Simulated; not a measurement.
# C2H6InN at 2 levels of theory: results, times and hardware

C2H6InN has 10 atoms, and is taken here as neutral and with spin multiplicity 1. A run at the r²SCAN-D4/def2-SVP level (98 basis functions) took 1.9 s, on 2 threads of an Arm Neoverse V1. Every run below took under ten seconds.

Neighbour distances include: In–N 2.37 Å, In–C 2.24 to 2.70 Å, C–N 1.27 Å, C–C 1.47 Å. Single points, run with an electronic-structure code. Each one ran with 2 threads of an Arm Neoverse V1.

| Method | Basis | Energy (hartree) | HOMO–LUMO gap (eV) | Wall time | Notes |
| --- | --- | --- | --- | --- | --- |
| r²SCAN-D4 | def2-SVP (98 functions) | −324.54789 | 4.52 | 1.9 s | no search from other starts; core potential |
| HF | STO-3G (48 functions) | −5814.89740 | – | 0.42 s |  |

No cost ratio is given, since the runs differ in settings.

The r²SCAN-D4/def2-SVP run was launched with `dft run input.yaml --threads 2 --pin off --max-ram 5220MiB --events-out events.jsonl --progress --plain --runs-dir runs`.

Times are wall-clock times, each measured once on a shared host, where other jobs can slow it. The times of the program are those of a development build of December 2026. Unless noted, its times include a search for a lower state from other starts. Results belong to these settings; their convergence is not shown here.
